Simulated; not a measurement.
# C2HF5O at 4 levels of theory: results, times and hardware

C2HF5O (SMILES OC(F)(F)C(F)(F)F) has 9 atoms, and is taken here as neutral and with spin multiplicity 1. A run at the CCSD(T)/def2-SVP level (117 basis functions) needed 51 s, on 2 threads of an AMD EPYC 7R43 (Zen 3). Every run below took under a minute.

Neighbour distances: C–F 1.32 to 1.35 Å, C–O 1.34 Å, C–C 1.54 Å, O–H 0.97 Å. Single points, run with an electronic-structure code. Each run used 2 threads of an AMD EPYC 7R43 (Zen 3).

| Method | Basis | Energy (hartree) | Correlation energy (hartree) | HOMO–LUMO gap (eV) | Dipole (D) | Wall time | Notes |
| --- | --- | --- | --- | --- | --- | --- | --- |
| PBE0 | def2-SVPD (186 functions) | −650.18694 | – | 10.92 | 2.10 | 11 s | also forces |
| MP2 | def2-TZVPP (262 functions) | −650.46476 | −1.78278 | – | – | 13 s | 8 frozen orbitals |
| CCSD(T) | def2-SVP (117 functions) | −649.28016 | −1.40401 | – | – | 51 s | 8 frozen orbitals |

No ratio to PBE0/def2-SVPD is drawn for MP2/def2-TZVPP or CCSD(T)/def2-SVP, since the runs differ in settings.

Another geometry was used too. Neighbour distances: C–F 1.33 to 1.36 Å, C–O 1.32 Å, C–C 1.55 Å, O–H 0.97 Å. Single point, run with an electronic-structure code. Settings: def2-SVP (117 functions); no search from other starts. r²SCAN-D4 took 3.3 s on 2 threads of an AMD EPYC 7R43 (Zen 3). Result: energy −650.48816 hartree, HOMO–LUMO gap 10.03 eV.

The CCSD(T)/def2-SVP run was launched with `dft run input.yaml --threads 2 --pin off --max-ram 5220MiB --events-out events.jsonl --progress --plain --runs-dir runs`.

Times are wall-clock times, each measured once on a shared host, where other jobs can slow it. The times of the program are those of a development build of December 2026. Unless noted, its times include a search for a lower state from other starts. Results belong to these settings; their convergence is not shown here.
